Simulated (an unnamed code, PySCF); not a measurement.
The cost of calculations on CH8FGeN

CH8FGeN (SMILES CN.[F][GeH3]) has 12 atoms, and is taken here as neutral and with spin multiplicity 1. An NMR calculation at the PBE0/pcSseg-2 level (283 basis functions) took 58 s in PySCF, on 1 thread of an Intel Xeon Platinum 8488C (Sapphire Rapids).

Neighbour distances include: Ge–F 1.80 Å, C–N 1.46 Å, Ge–H 1.53 Å, N–H 1.02 Å. No bond of normal length joins GeH3F and CH5N, which come within 2.54 Å. NMR calculation with field gradients, run with PySCF 2.14.0 (with in-house routines). Settings: pcSseg-2 (283 functions); density fitting. PBE0 took 58 s on 1 thread of an Intel Xeon Platinum 8488C (Sapphire Rapids). Result: mean C shielding 153.1 ppm, mean H shielding 28.38 ppm, HOMO–LUMO gap 8.01 eV.

Neighbour distances at the start include: Ge–F 1.77 Å, C–N 1.46 Å, Ge–H 1.54 to 1.56 Å, N–H 1.02 to 1.03 Å. No bond of normal length joins GeH3F and CH5N, which come within 2.18 Å. Geometry optimisation, run with the unnamed code. Settings: def2-SVP (114 functions); PBE-D4 on 2 threads of an Arm Neoverse V2. Result: energy −2273.57295 hartree, dipole 2.49 D.

Each time is the wall time of a single run on a host shared with other jobs, which makes it rough. The unnamed code was a development build of December 2026. The results hold for the settings shown, and need not be converged.
